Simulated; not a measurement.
# Timings for C4H4BBr: r²SCAN, CCSD(T) and more

C4H4BBr (SMILES BrB1C=CC=C1) has 10 atoms, and is taken here as neutral and with spin multiplicity 1. A run at the CCSD(T)/def2-SVP level (122 basis functions) took 25 s, on 2 threads of an Arm Neoverse V1. Every run below took under a minute.

Neighbour distances: B–Br 1.91 Å, C–C 1.35 to 1.51 Å, B–C 1.57 Å, C–H 1.09 Å. Single points, computed with an electronic-structure code. Each one ran with 2 threads of an Arm Neoverse V1.
- MP2 (def2-TZVPP, 259 functions; 14 frozen orbitals): 11 s; energy −2751.94784 hartree, correlation energy −0.98792 hartree
- CCSD(T) (def2-SVP, 122 functions; 14 frozen orbitals): 25 s; energy −2751.34370 hartree, correlation energy −0.89203 hartree

No ratio is drawn from the two times, since the runs differ in settings.

Another geometry was used too. Neighbour distances: B–Br 1.86 Å, C–C 1.34 to 1.48 Å, B–C 1.57 Å, C–H 1.08 Å. Single point, run with an electronic-structure code. Settings: def2-SVP (122 functions); no search from other starts. r²SCAN-D4 took 3.3 s on 2 threads of an Arm Neoverse V1. Result: energy −2753.26258 hartree, HOMO–LUMO gap 2.12 eV.

The CCSD(T)/def2-SVP run was launched with `dft run input.yaml --threads 2 --pin off --max-ram 5220MiB --events-out events.jsonl --progress --plain --runs-dir runs`.

Times are wall-clock times, each measured once on a host shared with other jobs, which makes it rough. The times of the program are those of a development build of December 2026. Unless noted, its times include a search for a lower state from other starts. The results hold for the settings shown, and need not be converged.
